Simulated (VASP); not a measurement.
What PBE and r²SCAN cost for ZnSb3

The system is a crystal of composition ZnSb3. A run at the r²SCAN level (4 atoms, 10×10×10 k mesh) took 3.8 min in VASP, with 1 MPI rank on an Intel Xeon. Every run below took under five minutes.

Cell: 4 atoms, space group Pm-3m, edges of 4.676 Å, angles of 90°, 25.56 Å³ per atom. Single points, computed with VASP 6.6.1. Settings: a 10×10×10 k mesh; no spin polarisation.

Method  Basis                 Gap (eV)  Pressure (GPa)  Wall time  Hardware
PBE     PAW (Sb, Zn), 520 eV  none      −0.1            79 s       1 MPI rank, AMD EPYC 7R13 (Zen 3)
r²SCAN  PAW (Sb, Zn), 550 eV  none      −1.0            3.8 min    1 MPI rank, Intel Xeon

No ratio is drawn from the two times, since the runs differ in hardware and settings. The time of r²SCAN includes a first step with PBE, which took 59 s.

Each step of the r²SCAN run was launched with:
    mpirun -np 1 vasp_std > vasp.out

Each time is the wall time of a single run on a shared host, where other jobs can slow it. The results hold for the settings shown, and need not be converged.
